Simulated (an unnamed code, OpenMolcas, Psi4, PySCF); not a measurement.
# The cost of calculations on C2H2Cl2

C2H2Cl2 (SMILES ClC=CCl) has 6 atoms, and is taken here as neutral and with spin multiplicity 3, which need not be its ground state.

Neighbour distances: C–Cl 1.71 Å, C–C 1.32 Å, C–H 1.08 Å. Single points, computed with Psi4 1.11. Settings: 6-311+G** (116 functions); unrestricted.

| Method | Energy (hartree) | Correlation energy (hartree) | Dipole (D) | Wall time | Hardware | Notes |
| --- | --- | --- | --- | --- | --- | --- |
| PBE | −997.20387 | – | 1.06 | 20 s | 1 thread, AMD EPYC 9R45 (Zen 5) |  |
| r²SCAN | −997.57442 | – | 1.41 | 41 s | 1 thread, Intel Xeon 6975P-C (Granite Rapids) |  |
| HF | −995.77866 | – | 2.18 | 16 s | 1 thread, Intel Xeon Platinum 8259CL (Cascade Lake) | also forces |
| B3LYP | −997.70962 | – | 1.28 | 22 s | 1 thread, Intel Xeon 6975P-C (Granite Rapids) |  |
| ωB97M-V | −997.59275 | – | 1.36 | 1.9 min | 1 thread, Intel Xeon Platinum 8488C (Sapphire Rapids) |  |
| ωB97X-V | −997.51169 | – | 1.46 | 88 s | 1 thread, Intel Xeon Platinum 8488C (Sapphire Rapids) |  |
| DSD-PBEP86 | −996.82204 | – | – | 27 s | 1 thread, Intel Xeon Platinum 8488C (Sapphire Rapids) | 12 frozen orbitals; density fitting for correlation |
| MP2 | −996.29341 | −0.51475 | – | 17 s | 1 thread, Intel Xeon Platinum 8259CL (Cascade Lake) | 12 frozen orbitals |
| MP3 | −996.33343 | −0.55476 | – | 35 s | 1 thread, Intel Xeon Platinum 8488C (Sapphire Rapids) | 12 frozen orbitals |

No ratio to PBE is drawn for the higher levels, since the runs differ in hardware or settings.

The geometry is the same as above. Single points, run with PySCF 2.14.0. Settings: 6-311+G** (116 functions); unrestricted.

| Method | Energy (hartree) | Dipole (D) | Notes |
| --- | --- | --- | --- |
| PBE | −997.20387 | 1.06 |  |
| r²SCAN | −997.57454 | 1.41 |  |
| B3LYP | −997.70962 | 1.28 |  |
| B2PLYP | −997.29836 | – | 12 frozen orbitals |

Another geometry was used too. Neighbour distances: C–Cl 1.74 Å, C–C 1.43 Å, C–H 1.10 Å. Single point, computed with the unnamed code. Settings: def2-TZVP (148 functions); unrestricted; CCSD(T) (12 frozen orbitals). Result: energy −996.58657 hartree, correlation energy −0.72910 hartree.

Neighbour distances: C–Cl 1.71 Å, C–C 1.32 Å, C–H 1.08 Å. Single points, run with OpenMolcas 26.06. Settings: 6-311+G** (116 functions); unrestricted. Each one ran with 1 thread of an Intel Xeon Platinum 8259CL (Cascade Lake).

| Method | Energy (hartree) | Dipole (D) |
| --- | --- | --- |
| PBE | −997.20387 | 1.06 |
| r²SCAN | −997.57452 | 1.41 |
| HF | −995.77866 | 2.18 |
| B3LYP | −997.70962 | 1.28 |

The CCSD(T)/def2-TZVP run was launched with `dft run input.yaml --threads 4 --pin off --max-ram 8700MiB --events-out events.jsonl --progress --plain --runs-dir runs`.

Times are wall-clock times, each measured once on a host shared with other jobs, which makes it rough. The results hold for the settings shown, and need not be converged.
